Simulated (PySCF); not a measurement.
# How long does PBE0 take for C2H5F3P2Si?

C2H5F3P2Si (SMILES FC(F)=C(F)[SiH](P)P) has 13 atoms, and is taken here as neutral and with spin multiplicity 1. An NMR calculation at the PBE0/pcSseg-1 level (182 basis functions) took 48 s in PySCF, on 1 thread of an Intel Xeon Platinum 8375C (Ice Lake). Every run below took under a minute.

Neighbour distances include: Si–P 2.25 to 2.26 Å, Si–C 1.91 Å, C–F 1.32 to 1.35 Å, C–C 1.32 Å. NMR calculations, computed with PySCF 2.14.0 (with in-house routines). Settings: density fitting. Hardware for each run: 1 thread of an Intel Xeon Platinum 8375C (Ice Lake).
- HSE06 (pcSseg-0, 94 functions): 49 s; mean C shielding 30.8 ppm, mean H shielding 31.11 ppm, HOMO–LUMO gap 6.08 eV
- PBE0 (pcSseg-1, 182 functions): 48 s; mean C shielding 33.6 ppm, mean H shielding 29.46 ppm, HOMO–LUMO gap 6.88 eV
- WP04 (6-31G, 94 functions): 20 s; mean C shielding 44.5 ppm, mean H shielding 31.68 ppm, HOMO–LUMO gap 5.97 eV

No ratio to HSE06/pcSseg-0 is drawn for PBE0/pcSseg-1 or WP04/6-31G, since the runs differ in settings.

Each time is the wall time of a single run on a shared host, where other jobs can slow it. Results belong to these settings; their convergence is not shown here.
